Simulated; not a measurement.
# How long does PBE0 take for Sb5As?

Sb5As has 6 atoms, and is taken here as neutral and with spin multiplicity 3, which need not be its ground state. A run at the PBE0-D4/def2-TZVP level (298 basis functions) took 25 s, on 6 threads of an Intel Xeon at 2.7 GHz.

Neighbour distances: Sb–Sb 2.86 to 3.19 Å, Sb–As 2.45 to 2.81 Å. Single points, run with an electronic-structure code. Settings: def2-TZVP (298 functions); unrestricted; no search from other starts; core potential. Hardware for each run: 6 threads of an Intel Xeon at 2.7 GHz.

| Method | Energy (hartree) | Wall time | Notes |
| --- | --- | --- | --- |
| PBE-D4 | −3436.99571 | 8.5 s | started from an earlier run |
| revPBE-D4 | −3437.40629 | 8.5 s | started from an earlier run |
| PBE0-D4 | −3437.08950 | 25 s |  |

No ratio to PBE-D4 is drawn for PBE0-D4, since the runs differ in settings.

The PBE0-D4 run was launched with `dft run in.yaml --threads 6 --pin off --events-out ev --progress --plain --max-ram 7833MiB`.

Each time is the wall time of a single run on a host shared with other jobs, which makes it rough. The times of the program are those of a development build of December 2026. The results hold for the settings shown, and need not be converged.
